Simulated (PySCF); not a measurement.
# What PBE and B3LYP cost for C2H4N2Si

C2H4N2Si (SMILES C=N[SiH2]C#N) has 9 atoms, and is taken here as neutral and with spin multiplicity 1. An NMR calculation at the B3LYP/pcSseg-2 level (243 basis functions) took 19 s in PySCF, on 1 thread of an Arm Neoverse V1. Every run below took under a minute.

Neighbour distances include: Si–N 1.74 Å, Si–C 1.86 Å, C–N 1.16 to 1.26 Å, Si–H 1.48 to 1.50 Å. NMR calculations, computed with PySCF 2.14.0 (with in-house routines). Settings: pcSseg-2 (243 functions); density fitting. Hardware for each run: 1 thread of an Arm Neoverse V1.

| Method | Mean C shielding (ppm) | Mean H shielding (ppm) | HOMO–LUMO gap (eV) | Wall time |
| --- | --- | --- | --- | --- |
| B97-D | 30.1 | 24.49 | 3.77 | 28 s |
| PBE | 24.9 | 24.11 | 3.63 | 29 s |
| B3LYP | 24.0 | 24.55 | 5.68 | 19 s |
| LC-ωPBE | 23.9 | 24.54 | 11.29 | 34 s |
| PBE0 | 26.7 | 24.34 | 6.14 | 21 s |

With matching settings and hardware, B3LYP took about 0.67 times as long as PBE. A ratio under one can come from fewer iterations or a quieter host. No ratio to PBE is drawn for PBE0, because of possibly different loads on the hosts.

Times are wall-clock times, each measured once on a shared host, where other jobs can slow it. Results belong to these settings; their convergence is not shown here.
